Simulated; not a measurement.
# Timings for CH5FGeTeZn: PBE, CCSD(T) and more

CH5FGeTeZn has 10 atoms, and is taken here with a charge of +1 and with spin multiplicity 2. A run at the CCSD(T)/def2-TZVPP level (294 basis functions) finished in 46 s, on one NVIDIA H100 GPU and 2 threads of an AMD EPYC 7R13 (Zen 3).

Neighbour distances include: Ge–Te 2.51 Å, Zn–Te 2.54 Å, Ge–F 1.79 Å, Zn–C 1.94 Å. Single points, computed with an electronic-structure code. Settings: unrestricted; core potential. Hardware for each run: one NVIDIA H100 GPU and 2 threads of an AMD EPYC 7R13 (Zen 3).

| Method | Basis | Energy (hartree) | Correlation energy (hartree) | Wall time | Notes |
| --- | --- | --- | --- | --- | --- |
| PBE-D4 | def2-TZVPP (294 functions) | −4264.50516 | – | 4.7 s |  |
| r²SCAN-D4 | def2-TZVPP (294 functions) | −4265.26040 | – | 5.5 s |  |
| B3LYP-D4 | def2-TZVPP (294 functions) | −4265.44086 | – | 12 s |  |
| PBE0-D4 | def2-TZVPP (294 functions) | −4264.60034 | – | 9.0 s |  |
| ωB97M-V | def2-TZVPP (294 functions) | −4264.94368 | – | 11 s |  |
| B2PLYP | def2-TZVPP (294 functions) | −4264.32004 | – | 9.0 s | 24 frozen orbitals |
| MP2 | def2-QZVPP (535 functions) | −4262.48255 | −2.11306 | 15 s | 24 frozen orbitals |
| CCSD(T) | def2-TZVPP (294 functions) | −4261.89646 | −1.61958 | 46 s | 24 frozen orbitals |

No ratio to PBE-D4/def2-TZVPP is drawn for the higher levels, because of different settings or searches for a lower state.

The CCSD(T)/def2-TZVPP run was launched with `dft run in.yaml --threads 2 --pin off --events-out ev --progress --plain --max-ram 22528MiB --backend cuda --devices 0, --max-vram 18GiB`.

Each time is the wall time of a single run on a shared host, where other jobs can slow it. Other jobs may have used the GPU too. The program was a development build of December 2026, and later builds may differ in speed. Unless noted, its times include a search for a lower state from other starts. Results belong to these settings; their convergence is not shown here.
